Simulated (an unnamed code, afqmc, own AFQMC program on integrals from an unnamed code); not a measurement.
What PBE cost for Al2H2

Al2H2 has 4 atoms, and is taken here as neutral and with spin multiplicity 1. A run at the AFQMC/HF/cc-pVTZ level (96 basis functions) finished in afqmc, on one NVIDIA H100 GPU and 2 threads of an AMD EPYC 7R13 (Zen 3), building on an earlier run.

Neighbour distances: Al–Al 2.63 Å, Al–H 1.62 to 1.89 Å. The geometry need not be a minimum. Single points, run with the unnamed code.

Method         Basis                       Energy (hartree)  Correlation energy (hartree)  Wall time  Hardware                                            Notes
LDA            cc-pVTZ (96 functions)      −483.87238        –                             4.8 s      1 thread, Intel Xeon at 2.5 GHz                     unrestricted
PBE            cc-pVTZ (96 functions)      −485.72299        –                             14 s       1 thread, Intel Xeon at 2.5 GHz                     unrestricted
B97M-V         cc-pVTZ (96 functions)      −485.89252        –                             19 s       1 thread, Intel Xeon at 2.5 GHz                     unrestricted
r²SCAN         cc-pVTZ (96 functions)      −485.93790        –                             15 s       1 thread, AMD EPYC 7R13 (Zen 3)                     unrestricted
HF             cc-pVTZ (96 functions)      −484.94516        –                             18 s       1 thread, Intel Xeon at 2.5 GHz                     unrestricted
B3LYP          cc-pVTZ (96 functions)      −486.04739        –                             7.5 s      1 thread, Intel Xeon at 2.5 GHz                     unrestricted
PBE0           cc-pVTZ (96 functions)      −485.76802        –                             4.5 s      1 thread, AMD EPYC 7R13 (Zen 3)                     unrestricted
ωB97M-V        cc-pVTZ (96 functions)      −485.96272        –                             8.0 s      1 thread, AMD EPYC 7R13 (Zen 3)                     unrestricted
B2PLYP         cc-pVTZ (96 functions)      −485.76224        –                             22 s       1 thread, Intel Xeon at 2.5 GHz                     10 frozen orbitals; unrestricted
MP2            6-31++G** (58 functions)    −485.00193        −0.10351                      7.5 s      1 thread, Intel Xeon at 2.5 GHz                     10 frozen orbitals; unrestricted; also forces
RPA@PBE        cc-pVTZ (96 functions)      −485.23955        −0.31853                      26 s       1 thread, Intel Xeon at 2.5 GHz                     10 frozen orbitals; unrestricted
MRCISD+Q(2,2)  6-31G (30 functions)        −484.96652        –                             1.0 s      1 thread, Arm Neoverse V1                           frozen core
CCSD(T)        cc-pVTZ (96 functions)      −485.12448        −0.18314                      17 s       1 thread, Intel Xeon at 2.5 GHz                     10 frozen orbitals; also forces
CCSD(T)        def2-QZVPP (200 functions)  −485.13660        −0.18982                      9.0 s      1 × NVIDIA H100 + 2 threads, AMD EPYC 7R13 (Zen 3)  10 frozen orbitals
CCSDT(Q)       6-31G (30 functions)        −484.96570        −0.10074                      2.0 s      1 thread, Arm Neoverse V1                           10 frozen orbitals; unrestricted; no search from other starts
CCSDTQ         cc-pVDZ (46 functions)      −485.08613        −0.16194                      4.3 s      1 × NVIDIA H100 + 2 threads, AMD EPYC 7R13 (Zen 3)  10 frozen orbitals
full CI        6-31G (30 functions)        −484.96577        –                             63 s       1 thread, Arm Neoverse V1                           10 frozen orbitals

At the same numerical settings on the same kind of machine, full CI/6-31G took about 62 times as long as MRCISD+Q(2,2)/6-31G. No ratio to MRCISD+Q(2,2)/6-31G is drawn for the other higher levels, since the runs differ in hardware or settings. ⟨S²⟩ of the unrestricted determinant reaches 0.56, against 0.00 for a pure spin state. A busy host probably lengthened the run of MP2/6-31++G**.

The geometry is the same as above. Single points, computed with afqmc (an in-house AFQMC program). Settings: 8 correlated electrons; integrals made beforehand.

Method    Basis                   Energy (hartree)  Hardware                                            Notes
AFQMC/HF  cc-pVDZ (46 functions)  −485.08514        1 thread, AMD EPYC 7R43 (Zen 3)                     phaseless, with the HF trial state; statistical error 0.87 millihartree
AFQMC/HF  cc-pVTZ (96 functions)  −485.12711        1 × NVIDIA H100 + 2 threads, AMD EPYC 7R13 (Zen 3)  phaseless, with the HF trial state; statistical error 0.84 millihartree

The AFQMC/HF/cc-pVTZ run was launched with:
    afqmc ham --method phaseless --trial hf --walkers 2000 --populations 20 --least-time 40 --time-step 0.005 --steps-per-block 20 --equilibration-blocks 112 --max-blocks 4000 --target-error 0.0008500000000000001 --factor-cut 1e-05 --seed 5013 --taylor-order 6

Each time is the wall time of a single run on a host shared with other jobs, which makes it rough. Other jobs may have used the GPU too. The times of the unnamed code are those of a development build of December 2026. Unless noted, its times include a search for a lower state from other starts. Results belong to these settings; their convergence is not shown here.
